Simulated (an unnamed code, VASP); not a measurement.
What PBE and HSE06 cost for TiBr4

The system is a crystal of composition TiBr4. A run at the HSE06 level (5 atoms, 4×4×4 k mesh) needed 16 min in VASP, with 4 MPI ranks on an Intel Xeon Platinum 8488C (Sapphire Rapids).

Starting cell: 5 atoms, space group I-43m, edges of 7.010 Å, angles of 109.5°, 53.03 Å³ per atom. Relaxation of cell and atoms, run with the unnamed code. Settings: plane waves to 420 eV with PAW; a 4×4×4 k mesh; no spin polarisation; PBE. Result: relaxed volume 56.57 Å³/atom, gap 2.76 eV.

Another cell: 5 atoms, space group I-43m, edges of 7.163 Å, angles of 109.5°, 56.57 Å³ per atom. Single point with forces, stress and fields on a grid, computed with VASP 6.6.1. Settings: plane waves to 400 eV with PAW (Br, Ti_sv); a 4×4×4 k mesh; no spin polarisation. HSE06 took 16 min with 4 MPI ranks on an Intel Xeon Platinum 8488C (Sapphire Rapids). Result: gap 3.95 eV, pressure −0.7 GPa, largest force 0.330 eV/Å.

The time of HSE06 includes a first step with PBE, which took 14 s.

Each step of the HSE06 run was launched with:
    mpirun -np 4 vasp_std > vasp.out

Each time is the wall time of a single run on a host shared with other jobs, which makes it rough. The unnamed code was a development build of December 2026. Gaps are read on the k mesh, which can miss the band edges. The results hold for the settings shown, and need not be converged.
